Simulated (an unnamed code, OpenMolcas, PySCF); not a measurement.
# C2H at 14 levels of theory: results, times and hardware

C2H has 3 atoms, and is taken here with a charge of +1 and with spin multiplicity 1. A run at the CCSD(T)/def2-QZVPP level (144 basis functions) finished in 42 s in the unnamed code, on 1 thread of an Arm Neoverse V2.

Neighbour distances: C–C 1.20 Å, C–H 1.07 Å. Single points, computed with the unnamed code.

| Method | Basis | Energy (hartree) | Correlation energy (hartree) | Wall time | Hardware | Notes |
| --- | --- | --- | --- | --- | --- | --- |
| PBE | cc-pVTZ (74 functions) | −76.08424 | – | 5.5 s | 1 thread, AMD EPYC 7R13 (Zen 3) | unrestricted |
| r²SCAN | cc-pVTZ (74 functions) | −76.14693 | – | 8.0 s | 1 thread, AMD EPYC 7R13 (Zen 3) | unrestricted |
| HF | cc-pVTZ (74 functions) | −75.78244 | – | 1.1 s | 1 thread, AMD EPYC 7R13 (Zen 3) | unrestricted |
| B3LYP | cc-pVTZ (74 functions) | −76.19378 | – | 4.5 s | 1 thread, AMD EPYC 7R13 (Zen 3) | unrestricted |
| PBE0 | cc-pVTZ (74 functions) | −76.09224 | – | 4.1 s | 1 thread, AMD EPYC 7R13 (Zen 3) | unrestricted |
| ωB97M-V | cc-pVTZ (74 functions) | −76.15921 | – | 9.5 s | 1 thread, AMD EPYC 7R13 (Zen 3) | unrestricted |
| B2PLYP | cc-pVTZ (74 functions) | −76.12398 | – | 4.7 s | 1 thread, AMD EPYC 7R13 (Zen 3) | 2 frozen orbitals; unrestricted |
| RPA@PBE | cc-pVTZ (74 functions) | −76.15297 | −0.39064 | 6.5 s | 1 thread, AMD EPYC 7R13 (Zen 3) | 2 frozen orbitals; unrestricted |
| FIC-NEVPT4(SD)(6,7) | 6-31G (20 functions) | −75.83220 | – | 1.7 s | 1 thread, Intel Xeon at 2.6 GHz | frozen core |
| CCSD(T) | def2-QZVPP (144 functions) | −75.97084 | −0.26895 | 42 s | 1 thread, Arm Neoverse V2 | 2 frozen orbitals |
| full CI | 6-31G (20 functions) | −75.83418 | – | 29 s | 1 thread, Intel Xeon at 2.6 GHz | 2 frozen orbitals |

With matching settings and hardware, full CI/6-31G took about 17 times as long as FIC-NEVPT4(SD)(6,7)/6-31G. No ratio to FIC-NEVPT4(SD)(6,7)/6-31G is drawn for CCSD(T)/def2-QZVPP, since the runs differ in hardware and settings. ⟨S²⟩ of the unrestricted determinant reaches 1.16, against 0.00 for a pure spin state.

Neighbour distances: C–C 1.20 Å, C–H 1.07 Å. Single points, computed with OpenMolcas 26.06. Settings: STO-3G (11 functions). Each one ran with 1 thread of an Arm Neoverse V1.

| Method | Energy (hartree) | Correlation energy (hartree) | HOMO–LUMO gap (eV) | Notes |
| --- | --- | --- | --- | --- |
| PBE | −75.04518 | – | – |  |
| r²SCAN | −75.09781 | – | – |  |
| HF | −74.70624 | – | 10.07 |  |
| PBE0 | −75.05197 | – | 1.31 |  |
| B2PLYP | −75.04974 | – | – | 2 frozen orbitals |
| MP2 | −74.84675 | −0.14050 | – | 2 frozen orbitals |
| CISD | −74.85786 | −0.15162 | – | 2 frozen orbitals |
| CCSD(T) | −74.87765 | −0.17141 | – | 2 frozen orbitals |

MP2 gives 82 % of the correlation energy of CCSD(T).

Another geometry was used too. Neighbour distances: C–C 1.21 Å, C–H 1.08 Å. Single points, computed with PySCF 2.14.0 (with in-house routines). Each run used 1 thread of an Arm Neoverse V1.

| Method | Basis | Energy (hartree) | Correlation energy (hartree) | HOMO–LUMO gap (eV) | Notes |
| --- | --- | --- | --- | --- | --- |
| HF | aug-cc-pVTZ (115 functions) | −75.70269 | – | 10.27 | density fitting |
| B3LYP-D3(BJ) | ma-def2-TZVP (76 functions) | −76.13624 | – | 1.24 | density fitting |
| MP2 | aug-cc-pVTZ (115 functions) | −75.91062 | −0.20791 | – | 2 frozen orbitals |
| CCSD(T) | aug-cc-pVTZ (115 functions) | −75.96192 | −0.25921 | – | 2 frozen orbitals |

No ratio to HF/aug-cc-pVTZ is drawn for B3LYP-D3(BJ)/ma-def2-TZVP, MP2/aug-cc-pVTZ or CCSD(T)/aug-cc-pVTZ, since the runs differ in settings. MP2/aug-cc-pVTZ gives 80 % of the correlation energy of CCSD(T)/aug-cc-pVTZ.

The CCSD(T)/def2-QZVPP run was launched with `dft run in.yaml --threads 1 --pin off --events-out ev --progress --plain --max-ram 2393MiB`.

Times are wall-clock times, each measured once on a host shared with other jobs, which makes it rough. The times of the unnamed code are those of a development build of December 2026. Unless noted, its times include a search for a lower state from other starts. Results belong to these settings; their convergence is not shown here.
